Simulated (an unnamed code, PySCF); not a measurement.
# C6H4FNS: results and run times by method

C6H4FNS (SMILES Fc1csc2cc[nH]c12) has 13 atoms, and is taken here as neutral and with spin multiplicity 1. A run at the CCSD(T)/def2-SVP level (150 basis functions) took 35 s in the unnamed code, on 4 threads of an Arm Neoverse V2.

Neighbour distances include: C–S 1.73 to 1.74 Å, C–F 1.33 Å, C–N 1.37 Å, C–C 1.37 to 1.42 Å. Single points, run with the unnamed code. Hardware for each run: 4 threads of an Arm Neoverse V2.

| Method | Basis | Energy (hartree) | Correlation energy (hartree) | Wall time | Notes |
| --- | --- | --- | --- | --- | --- |
| MP2 | def2-TZVPP (346 functions) | −782.63149 | −1.56028 | 9.9 s | 13 frozen orbitals |
| CCSD(T) | def2-SVP (150 functions) | −781.83089 | −1.33993 | 35 s | 13 frozen orbitals |

No cost ratio is given, since the runs differ in settings.

Another geometry was used too. Neighbour distances include: C–S 1.73 Å, C–F 1.35 Å, C–N 1.36 to 1.37 Å, C–C 1.36 to 1.41 Å. NMR calculation with field gradients, computed with PySCF 2.14.0 (with in-house routines). Settings: pcSseg-1 (180 functions); density fitting; continuum solvent, tetrahydrofuran; ωB97X-D. Result: mean C shielding 58.9 ppm, mean H shielding 24.47 ppm, HOMO–LUMO gap 9.16 eV.

Neighbour distances include: C–S 1.73 Å, C–F 1.35 Å, C–N 1.36 to 1.37 Å, C–C 1.36 to 1.41 Å. Single point, computed with the unnamed code. Settings: def2-SVP (150 functions); no search from other starts. r²SCAN-D4 took 1.9 s on 4 threads of an Arm Neoverse V2. Result: energy −783.17023 hartree.

The CCSD(T)/def2-SVP run was launched with `dft run input.yaml --threads 4 --pin off --max-ram 7830MiB --events-out events.jsonl --progress --plain --runs-dir runs`.

Each time is the wall time of a single run on a shared host, where other jobs can slow it. The times of the unnamed code are those of a development build of December 2026. Unless noted, its times include a search for a lower state from other starts. The results hold for the settings shown, and need not be converged.
